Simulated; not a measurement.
# What PBE and B2PLYP cost for TiSi5

TiSi5 has 6 atoms, and is taken here as neutral and with spin multiplicity 5, which need not be its ground state. A run at the B2PLYP/def2-TZVP level (230 basis functions) needed 40 s, on 4 threads of an Arm Neoverse V1, building on an earlier run. Every run below took under five minutes.

Neighbour distances: Ti–Si 2.53 to 2.84 Å, Si–Si 2.30 to 2.58 Å. Single points, run with an electronic-structure code. Settings: unrestricted; no search from other starts. Each run used 4 threads of an Arm Neoverse V1.

| Method | Basis | Energy (hartree) | Wall time | Notes |
| --- | --- | --- | --- | --- |
| PBE-D4 | def2-TZVP (230 functions) | −2295.97016 | 15 s | started from an earlier run |
| r²SCAN-D4 | def2-TZVP (230 functions) | −2296.73061 | 63 s | started from an earlier run |
| HF | STO-3G (63 functions) | −2267.53665 | 2.0 s |  |
| LC-ωPBE | def2-TZVP (230 functions) | −2296.14401 | 41 s | started from an earlier run |
| PBE0-D4 | def2-TZVP (230 functions) | −2296.09141 | 48 s | started from an earlier run |
| B2PLYP | def2-TZVP (230 functions) | −2296.07222 | 40 s | 30 frozen orbitals; started from an earlier run |

No ratio to PBE-D4/def2-TZVP is drawn for the higher levels, because of a start from an earlier run. ⟨S²⟩ of the unrestricted determinant reaches 6.24, against 6.00 for a pure spin state.

The B2PLYP/def2-TZVP run was launched with `dft run in.yaml --threads 4 --pin off --events-out ev --progress --plain --max-ram 4787MiB`.

Each time is the wall time of a single run on a host shared with other jobs, which makes it rough. The times of the program are those of a development build of December 2026. Results belong to these settings; their convergence is not shown here.
